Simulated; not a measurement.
CaPbO3: results and run times by method

The system is a crystal of composition CaPbO3. A run at the r²SCAN level (5 atoms, 6×6×6 k mesh) needed 2.6 s, on 2 threads of an AMD EPYC 7R13 (Zen 3).

Cell: 5 atoms, space group Pm-3m, edges of 4.192 Å, angles of 90°, 14.73 Å³ per atom. Single points with forces, stress and bands on a path, run with an electronic-structure code. Settings: a 6×6×6 k mesh; no spin polarisation. Each run used 2 threads of an AMD EPYC 7R13 (Zen 3).

Method  Basis        Gap (eV)  Pressure (GPa)  Wall time
PBE     PAW, 420 eV  none      4.6             1.7 s
r²SCAN  PAW, 500 eV  none      0.0             2.6 s

No cost ratio is given, since the runs differ in settings.

Starting cell: 5 atoms, space group Pm-3m, edges of 4.244 Å, angles of 90°, 15.29 Å³ per atom. Relaxation of cell and atoms, computed with an electronic-structure code. Settings: plane waves to 500 eV with PAW; a 6×6×6 k mesh; no spin polarisation. r²SCAN took 8.3 s on 2 threads of an AMD EPYC 7R13 (Zen 3). Result: relaxed volume 14.73 Å³/atom, no gap.

The r²SCAN (single point) run was launched with:
    dft run input.yaml --threads 2 --pin off --max-ram 20275MiB --backend cpu --events-out ev --progress --plain --runs-dir out

Each time is the wall time of a single run on a shared host, where other jobs can slow it. The times of the program are those of a development build of December 2026. The results hold for the settings shown, and need not be converged.
